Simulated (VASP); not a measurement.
# LaZn (Pm-3m) in VASP: elastic constants with PBEsol

Aim: the elastic constants of LaZn with PBEsol.

All numbers are computed with VASP 6.6.1; they aren't measurements. Logs are shortened: lines on timing, memory, paths and dates and some standing lists are left out, and cuts for length are marked.

**1. The cell of the first run**

It takes space group Pm-3m (No. 221, cubic). Conventional cell: a = 3.518 Å, b = 3.518 Å, c = 3.518 Å, α = 90.00°, β = 90.00°, γ = 90.00°. Within 4.0 Å of La (site symmetry m-3m) lie 8 Zn at 3.05 Å and 6 La at 3.52 Å. Within 4.0 Å of Zn (site symmetry m-3m) lie 8 La at 3.05 Å and 6 Zn at 3.52 Å.

**2. Elastic constants, PBEsol**

Input file INCAR:

```
PREC = Accurate
ENCUT = 600
EDIFF = 1E-8
ISMEAR = -1
SIGMA = 0.08
LREAL = F
LASPH = T
NELM = 100
ALGO = Normal
ISIF = 3
LWAVE = F
LCHARG = F
GGA = PS
NBANDS = 18
IBRION = 6
NFREE = 2
POTIM = 0.015
NSW = 1
```

Input file KPOINTS:

```
Automatic mesh
0
Gamma
  12 12 12
```

Input file POSCAR:

```
LaZn
1.0
    3.5180037548      0.0000000000      0.0000000000
    0.0000000000      3.5180037548      0.0000000000
    0.0000000000      0.0000000000      3.5180037548
La Zn
1 1
Direct
    0.5000000000      0.5000000000      0.5000000000
    0.0000000000      0.0000000000      0.0000000000
```

Potentials or basis: VASP PAW PBE potentials, release 64 (La, Zn).

Run with:

```console
> cat potpaw_PBE.64/La/POTCAR potpaw_PBE.64/Zn/POTCAR > POTCAR
> mpirun -np 1 vasp_std > vasp.out
```

OUTCAR:

```text
PREC = Accurate
   ENCUT = 600
   EDIFF = 1E-8
   ISMEAR = -1
   LREAL = F
   LASPH = T
   NELM = 100
   ISIF = 3
   GGA = PS
   IBRION = 6
   NFREE = 2
   POTIM = 0.015
   NSW = 1

 ion  position               nearest neighbor table
   1  0.500  0.500  0.500-   2 3.05   2 3.05   2 3.05   2 3.05   2 3.05   2 3.05   2 3.05   2 3.05

   2  0.000  0.000  0.000-   1 3.05   1 3.05   1 3.05   1 3.05   1 3.05   1 3.05   1 3.05   1 3.05

  LATTYP: Found a simple cubic cell.
 ALAT       =     3.5180037548

  Lattice vectors:

 A1 = (   3.5180037548,   0.0000000000,   0.0000000000)
 A2 = (   0.0000000000,   3.5180037548,   0.0000000000)
 A3 = (   0.0000000000,   0.0000000000,   3.5180037548)

Analysis of symmetry for initial positions (statically):
=====================================================================
 Subroutine PRICEL returns:
 Original cell was already a primitive cell.

 Routine SETGRP: Setting up the symmetry group for a
 simple cubic supercell.

 Subroutine GETGRP returns: Found 48 space group operations
 (whereof 48 operations were pure point group operations)
 out of a pool of 48 trial point group operations.

The static configuration has the point symmetry O_h .

Analysis of symmetry for dynamics (positions and initial velocities):
=====================================================================
 Subroutine PRICEL returns:
 Original cell was already a primitive cell.

 Routine SETGRP: Setting up the symmetry group for a
 simple cubic supercell.

 Subroutine GETGRP returns: Found 48 space group operations
 (whereof 48 operations were pure point group operations)
 out of a pool of 48 trial point group operations.

The dynamic configuration has the point symmetry O_h .

 Subroutine INISYM returns: Found 48 space group operations
 (whereof 48 operations are pure point group operations),
 and found     1 'primitive' translations

[... 347 lines left out ...]
      5       0.4285      2.00000
      6       0.4287      2.00000
[... 481 lines left out ...]
      5       0.5174      2.00000
      6       0.5605      2.00000
[... 10 lines left out ...]
     17      10.5455      0.00000
     18      10.6847      0.00000

 [... further k-points ...]

------------------------ aborting loop because EDIFF is reached ----------------------------------------

  FORCE on cell =-STRESS in cart. coord.  units (eV):
  Direction    XX          YY          ZZ          XY          YZ          ZX
  --------------------------------------------------------------------------------------
  -------------------------------------------------------------------------------------
  Total        2.7377077      2.7380710      2.7380710      0.0000000      0.0000000      0.0000000
  in kB      100.7415823    100.7549510    100.7549510      0.0000000      0.0000000      0.0000000
  external PRESSURE =     100.7504948 kB  Pullay stress =       0.0000000 kB
[... 17 lines left out ...]
  FREE ENERGIE OF THE ION-ELECTRON SYSTEM (eV)
  ---------------------------------------------------
  free  energy   TOTEN  =        -7.3292864301 eV

  energy  without entropy=       -7.2969595332  energy(sigma->0) =       -7.31312298

 INTERNAL STRAIN TENSORS FROM STRAINED CELLS
 ============================================

 INTERNAL STRAIN TENSOR FOR ION    1 for displacements in x,y,z  (eV/Angst):
          X           Y           Z          XY          YZ          ZX
  --------------------------------------------------------------------------------
  x     0.00000     0.00000     0.00000     0.00000     0.00000    -0.00000
  y     0.00000     0.00000     0.00000     0.00000     0.00000     0.00000
  z     0.00000     0.00000     0.00000     0.00000     0.00000     0.00000

 INTERNAL STRAIN TENSORS FROM DISPLACED ATOMS
 ============================================

 INTERNAL STRAIN TENSOR FOR ION    1 for displacements in x,y,z  (eV/Angst):
          X           Y           Z          XY          YZ          ZX
  --------------------------------------------------------------------------------
  x     0.00000     0.00000     0.00000     0.00000     0.00000     0.00000
  y     0.00000     0.00000     0.00000     0.00000     0.00000     0.00000
  z     0.00000     0.00000     0.00000     0.00000     0.00000     0.00000

 INTERNAL STRAIN TENSOR FOR ION    2 for displacements in x,y,z  (eV/Angst):
          X           Y           Z          XY          YZ          ZX
  --------------------------------------------------------------------------------
  x     0.00000     0.00000     0.00000     0.00000     0.00000     0.00000
  y     0.00000     0.00000     0.00000     0.00000     0.00000     0.00000
  z     0.00000     0.00000     0.00000     0.00000     0.00000     0.00000

 Eigenvectors and eigenvalues of the dynamical matrix
 ----------------------------------------------------

   1 f  =    4.729878 THz    29.718698 2PiTHz  157.771736 cm-1    19.561193 meV
             X         Y         Z           dx          dy          dz
      1.759002  1.759002  1.759002     0.000000    0.000000   -0.563984
      0.000000  0.000000  0.000000    -0.000000    0.000000    0.825786
[... 21 lines left out ...]
   6 f/i=    0.010181 THz     0.063969 2PiTHz    0.339601 cm-1     0.042105 meV
             X         Y         Z           dx          dy          dz
      1.759002  1.759002  1.759002     0.005252   -0.792092   -0.233421
      0.000000  0.000000  0.000000     0.003587   -0.540972   -0.159419

--------------------------------------------------------------------------------------------------------

 ELASTIC MODULI CONTR FROM IONIC RELAXATION (kBar)
 Direction    XX          YY          ZZ          XY          YZ          ZX
 --------------------------------------------------------------------------------
 XX           0.0000      0.0000      0.0000      0.0000      0.0000      0.0000
 YY           0.0000      0.0000      0.0000      0.0000      0.0000      0.0000
 ZZ           0.0000      0.0000      0.0000      0.0000      0.0000      0.0000
 XY           0.0000      0.0000      0.0000      0.0000      0.0000      0.0000
 YZ           0.0000      0.0000      0.0000      0.0000      0.0000      0.0000
 ZX           0.0000      0.0000      0.0000      0.0000      0.0000      0.0000
 --------------------------------------------------------------------------------

 TOTAL ELASTIC MODULI (kBar)
 Direction    XX          YY          ZZ          XY          YZ          ZX
 --------------------------------------------------------------------------------
 XX         986.3265    702.9530    702.9530      0.0000      0.0000     -0.0000
 YY         702.9530    986.3265    702.9530     -0.0000      0.0000     -0.0000
 ZZ         702.9530    702.9530    986.3265      0.0000     -0.0000      0.0000
 XY           0.0000     -0.0000      0.0000    575.8023      0.0000      0.0000
 YZ           0.0000      0.0000     -0.0000      0.0000    575.8023      0.0000
 ZX          -0.0000     -0.0000      0.0000      0.0000      0.0000    575.8023
 --------------------------------------------------------------------------------
```

OSZICAR:

```text
N       E                     dE             d eps       ncg     rms          rms(c)
DAV:   1     0.169780440495E+03    0.16978E+03   -0.10748E+04  3152   0.226E+03
DAV:   2     0.130017138675E+02   -0.15678E+03   -0.15126E+03  3600   0.294E+02
[... 227 lines left out ...]
DAV:   2    -0.732940223216E+01   -0.23001E-02   -0.24875E-02 10700   0.199E+00    0.801E-02
DAV:   3    -0.732932525709E+01    0.76975E-04   -0.40852E-04  8494   0.216E-01    0.404E-02
DAV:   4    -0.732929086338E+01    0.34394E-04   -0.14291E-04 11034   0.115E-01    0.159E-02
DAV:   5    -0.732928640097E+01    0.44624E-05   -0.46709E-05  8706   0.865E-02    0.402E-03
DAV:   6    -0.732928645297E+01   -0.51993E-07   -0.43364E-06 12672   0.261E-02    0.164E-03
DAV:   7    -0.732928643896E+01    0.14006E-07   -0.19825E-07 10064   0.358E-03    0.867E-04
DAV:   8    -0.732928643005E+01    0.89108E-08   -0.52059E-08  9176   0.268E-03
  17 F= -.73292864E+01 E0= -.73131230E+01  d E =-.323269E-01
```

It took 1.6 h on 1 thread of Intel Xeon 8259CL, shared host; peak memory 0.94 GiB.

Results:

| Quantity | Value |
| --- | --- |
| Elastic constants C11, C12, C44 | 109, 80, 58 GPa |
| Voigt bulk modulus | 90 GPa |
| Highest phonon frequency at Γ | 158 cm⁻¹ |

Phonon frequencies in cm⁻¹ (negative: imaginary):
```csv
q point,frequencies
"(0.000, 0.000, 0.000)",0 0 0 158 158 158
```

Elastic tensor in Voigt notation (GPa, in the Cartesian axes of the cell as first typed):
```
109  80  80   0   0   0
 80 109  80   0   0   0
 80  80 109   0   0   0
  0   0   0  58   0   0
  0   0   0   0  58   0
  0   0   0   0   0  58
```

Clamped-ion elastic tensor (GPa):
```
109  80  80   0   0   0
 80 109  80   0   0   0
 80  80 109   0   0   0
  0   0   0  58   0   0
  0   0   0   0  58   0
  0   0   0   0   0  58
```

On the elastic constants: the cell is under a pressure of 10.1 GPa, the mean of the first three numbers on OUTCAR's first "in kB" line. That line isn't among those quoted here. With IBRION = 6, VASP's tables follow a convention in which the nine constants of the upper-left block (C11, C12, …, C33) lack the cell's pressure, while stability, moduli and sound speeds follow from the slopes of stress against strain, which include it. So 10.1 GPa was added to those nine, and the others, such as C44, are unchanged. That makes C11 109 GPa in place of 99, and the Voigt bulk modulus 90 GPa in place of 80. The table in the OUTCAR excerpt is as VASP printed it.

Caveat: the cell is under stress, which shifts elastic constants; the PAW data sets were made with another functional, which shifts forces and pressure a little; spin-orbit coupling is left out, which moves the levels of the heavy elements.
